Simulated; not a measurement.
# How long does CCSD(T) take for C2H6F3NSi?

C2H6F3NSi (SMILES CN(C)[Si](F)(F)F) has 13 atoms, and is taken here as neutral and with spin multiplicity 1. A run at the CCSD(T)/def2-SVP level (132 basis functions) took 26 s, on 4 threads of an Arm Neoverse V1.

Neighbour distances: Si–F 1.58 Å, Si–N 1.67 Å, C–N 1.45 Å, C–H 1.09 to 1.10 Å. Single points, computed with an electronic-structure code. Hardware for each run: 4 threads of an Arm Neoverse V1.

| Method | Basis | Energy (hartree) | Correlation energy (hartree) | HOMO–LUMO gap (eV) | Dipole (D) | Wall time | Notes |
| --- | --- | --- | --- | --- | --- | --- | --- |
| LDA | def2-TZVPP (312 functions) | −719.78597 | – | 5.73 | – | 2.4 s |  |
| BLYP-D4 | def2-TZVPP (312 functions) | −723.96671 | – | 5.79 | – | 3.1 s |  |
| B97M-V | def2-TZVPP (312 functions) | −723.84684 | – | 6.47 | – | 15 s |  |
| r²SCAN-D4 | def2-TZVPP (312 functions) | −723.81325 | – | 6.75 | 2.79 | 7.5 s | also forces |
| HSE06-D4 | def2-TZVPP (312 functions) | −723.44767 | – | 7.39 | – | 6.5 s |  |
| PBE0-D4 | def2-TZVPP (312 functions) | −723.47437 | – | 8.17 | – | 5.5 s |  |
| r²SCANh-D4 | def2-TZVPP (312 functions) | −723.79083 | – | 7.56 | – | 9.0 s |  |
| PBE-QIDH | def2-TZVPP (312 functions) | −723.33834 | – | – | – | 12 s | 11 frozen orbitals |
| MP2 | def2-TZVPP (312 functions) | −722.79324 | −1.41550 | – | – | 7.5 s | 11 frozen orbitals |
| RPA@PBE | def2-TZVPP (312 functions) | −723.49382 | −2.19904 | – | – | 12 s | 11 frozen orbitals |
| CCSD(T) | def2-SVP (132 functions) | −721.87827 | −1.16166 | – | – | 26 s | 11 frozen orbitals |

At the same numerical settings on the same kind of machine, PBE-QIDH/def2-TZVPP took about 4.7 times as long as LDA/def2-TZVPP, MP2/def2-TZVPP about 3.1 times and RPA@PBE/def2-TZVPP about 4.9 times. No ratio to LDA/def2-TZVPP is drawn for r²SCAN-D4/def2-TZVPP or CCSD(T)/def2-SVP, since the runs differ in settings.

The CCSD(T)/def2-SVP run was launched with `dft run in.yaml --threads 4 --pin off --events-out ev --progress --plain --max-ram 11315MiB`.

Each time is the wall time of a single run on a shared host, where other jobs can slow it. The program was a development build of December 2026, and later builds may differ in speed. Unless noted, its times include a search for a lower state from other starts. Results belong to these settings; their convergence is not shown here.
